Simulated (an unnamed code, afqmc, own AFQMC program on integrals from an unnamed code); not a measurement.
# GeSiH3: results and run times by method

GeSiH3 has 5 atoms, and is taken here as neutral and with spin multiplicity 2. A run at the AFQMC/HF/cc-pVQZ level (217 basis functions) finished in afqmc, on one NVIDIA H100 GPU and 2 threads of an AMD EPYC 7R13 (Zen 3), building on an earlier run.

Neighbour distances: Ge–Si 2.35 Å, Ge–H 1.60 Å, Si–H 1.49 Å. The geometry need not be a minimum. Single points, computed with the unnamed code. Settings: unrestricted.

| Method | Basis | Energy (hartree) | Correlation energy (hartree) | Wall time | Hardware | Notes |
| --- | --- | --- | --- | --- | --- | --- |
| PBE | cc-pVDZ (60 functions) | −2367.72132 | – | 4.5 s | 1 thread, Arm Neoverse V1 |  |
| r²SCAN | cc-pVDZ (60 functions) | −2368.14875 | – | 15 s | 1 thread, Arm Neoverse V1 |  |
| HF | cc-pVDZ (60 functions) | −2365.94467 | – | 2.4 s | 1 thread, Arm Neoverse V1 |  |
| B3LYP | cc-pVDZ (60 functions) | −2368.26089 | – | 3.2 s | 1 thread, Arm Neoverse V1 |  |
| HSE06 | cc-pVDZ (60 functions) | −2367.79783 | – | 3.8 s | 1 thread, Arm Neoverse V1 |  |
| ωB97M-V | cc-pVDZ (60 functions) | −2368.03986 | – | 16 s | 1 thread, Arm Neoverse V1 |  |
| B2PLYP | cc-pVDZ (60 functions) | −2367.63721 | – | 4.1 s | 1 thread, Arm Neoverse V1 | 19 frozen orbitals |
| MP2 | cc-pVDZ (60 functions) | −2366.11110 | −0.16643 | 3.0 s | 1 thread, Arm Neoverse V1 | 19 frozen orbitals; also forces |
| RPA@PBE | cc-pVDZ (60 functions) | −2366.26695 | −0.35219 | 8.5 s | 1 thread, Arm Neoverse V1 | 19 frozen orbitals |
| CCSD(T) | cc-pVDZ (60 functions) | −2366.15851 | −0.21384 | 12 s | 1 thread, Arm Neoverse V1 | 19 frozen orbitals; also forces |
| CCSD(T) | def2-QZVPP (249 functions) | −2366.30530 | −0.26778 | 16 s | 1 × NVIDIA H100 + 1 thread, AMD EPYC 7R13 (Zen 3) | 19 frozen orbitals |
| CCSDT(Q) | cc-pVDZ (60 functions) | −2366.16027 | −0.21560 | 38 s | 1 thread, Arm Neoverse V1 | 19 frozen orbitals |

No ratio to PBE/cc-pVDZ is drawn for the higher levels, because of different hardware or settings or searches for a lower state. CCSDT(Q)/cc-pVDZ lies 1.76 millihartree below CCSD(T)/cc-pVDZ.

The geometry is the same as above. Single points, run with afqmc (an in-house AFQMC program). Settings: unrestricted; 11 correlated electrons; integrals made beforehand.

| Method | Basis | Energy (hartree) | Hardware | Notes |
| --- | --- | --- | --- | --- |
| AFQMC/HF | cc-pVDZ (60 functions) | −2366.15581 | 1 thread, Arm Neoverse V1 | phaseless, with the HF trial state; statistical error 1.73 millihartree |
| AFQMC/HF | cc-pVQZ (217 functions) | −2366.30730 | 1 × NVIDIA H100 + 2 threads, AMD EPYC 7R13 (Zen 3) | phaseless, with the HF trial state; statistical error 0.97 millihartree |

Another geometry was used too. Neighbour distances: Ge–Si 2.36 Å, Ge–H 1.61 Å, Si–H 1.49 to 1.50 Å. The geometry need not be a minimum. Single points, computed with the unnamed code. Hardware for each run: 1 thread of an Arm Neoverse V1.

| Method | Basis | Energy (hartree) | Wall time | Notes |
| --- | --- | --- | --- | --- |
| PBE | cc-pVDZ (60 functions) | −2367.72120 | 2.9 s | unrestricted |
| SC-NEVPT2(3,9) | 6-31G (48 functions) | −2365.67311 | 13 s | frozen core; restricted open-shell; also forces |

No ratio is drawn from the two times, since the runs differ in settings.

The AFQMC/HF/cc-pVQZ run was launched with `afqmc ham --method phaseless --trial hf --walkers 200 --populations 10 --least-time 40 --time-step 0.005 --steps-per-block 20 --equilibration-blocks 112 --max-blocks 4000 --target-error 0.001 --factor-cut 1e-05 --start spin_pure --seed 2013 --taylor-order 6`.

Each time is the wall time of a single run on a host shared with other jobs, which makes it rough. Other jobs may have used the GPU too. The times of the unnamed code are those of a development build of December 2026. Unless noted, its times include a search for a lower state from other starts. The results hold for the settings shown, and need not be converged.
